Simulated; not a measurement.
# C5H6BrFO at 2 levels of theory: results, times and hardware

C5H6BrFO (SMILES FC(Br)C1=COCC1) has 14 atoms, and is taken here as neutral and with spin multiplicity 1. A run at the r²SCAN-D4/def2-SVP level (160 basis functions) finished in 3.9 s, on 4 threads of an Arm Neoverse V1. Every run below took under ten seconds.

Neighbour distances include: C–Br 2.02 Å, C–F 1.35 Å, C–O 1.34 to 1.43 Å, C–C 1.34 to 1.54 Å. Single points, computed with an electronic-structure code. Hardware for each run: 4 threads of an Arm Neoverse V1.
- r²SCAN-D4 (def2-SVP, 160 functions; no search from other starts): 3.9 s; energy −2942.54338 hartree
- HF (STO-3G, 59 functions): 0.63 s; energy −2907.05418 hartree

No ratio is drawn from the two times, since the runs differ in settings.

The r²SCAN-D4/def2-SVP run was launched with `dft run input.yaml --threads 4 --pin off --max-ram 7830MiB --events-out events.jsonl --progress --plain --runs-dir runs`.

Each time is the wall time of a single run on a shared host, where other jobs can slow it. The program was a development build of December 2026, and later builds may differ in speed. Unless noted, its times include a search for a lower state from other starts. The results hold for the settings shown, and need not be converged.
